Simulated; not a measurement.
# ThAgPO at 3 levels of theory: results, times and hardware

The system is a crystal of composition ThAgPO. A run at the r²SCAN level (8 atoms, 8×8×4 k mesh) needed 19 s, on 4 threads of an AMD EPYC 7R43 (Zen 3). Every run below took under a minute.

Cell: 8 atoms, space group P4/nmm, edges of 3.991, 3.991 and 8.785 Å, angles of 90°, 17.49 Å³ per atom. Single points with forces, stress and populations, computed with an electronic-structure code. Settings: an 8×8×4 k mesh; no spin polarisation. Each one ran with 4 threads of an AMD EPYC 7R43 (Zen 3).

| Method | Basis | Gap (eV) | Pressure (GPa) | Largest force (eV/Å) | Wall time | Notes |
| --- | --- | --- | --- | --- | --- | --- |
| LDA | PAW, 420 eV | none | −8.5 | 0.364 | 7.4 s |  |
| PBEsol | PAW, 420 eV | none | −5.4 | 0.198 | 8.2 s |  |
| r²SCAN | PAW, 500 eV | 0.17 | −0.8 | 0.222 | 19 s | also fields on a grid |

No ratio to LDA is drawn for r²SCAN, since the runs differ in settings.

The r²SCAN run was launched with `dft run input.yaml --threads 4 --pin off --max-ram 6144MiB --backend cpu --events-out ev --progress --plain --runs-dir out`.

Each time is the wall time of a single run on a host shared with other jobs, which makes it rough. The program was a development build of December 2026, and later builds may differ in speed. Gaps are read on the k mesh, which can miss the band edges. The results hold for the settings shown, and need not be converged.
